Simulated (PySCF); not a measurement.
# The cost of calculations on C3H7NOSi

C3H7NOSi (SMILES O=CN[SiH]1CC1) has 13 atoms, and is taken here as neutral and with spin multiplicity 1. An NMR calculation at the PBE0/pcSseg-1 level (144 basis functions) took 9.0 s in PySCF, on 1 thread of an Arm Neoverse V2.

Neighbour distances include: Si–N 1.77 Å, Si–C 1.84 to 1.85 Å, C–O 1.21 Å, C–N 1.36 Å. NMR calculations, run with PySCF 2.14.0 (with in-house routines). Settings: density fitting. Each run used 1 thread of an Arm Neoverse V2.
- PBE (pcSseg-2, 321 functions): 50 s; mean C shielding 126.0 ppm, mean H shielding 28.26 ppm, HOMO–LUMO gap 4.66 eV
- PBE0 (pcSseg-1, 144 functions; continuum solvent, methanol): 9.0 s; mean C shielding 130.4 ppm, mean H shielding 28.31 ppm, HOMO–LUMO gap 6.98 eV

No ratio is drawn from the two times, since the runs differ in settings.

Each time is the wall time of a single run on a shared host, where other jobs can slow it. Results belong to these settings; their convergence is not shown here.
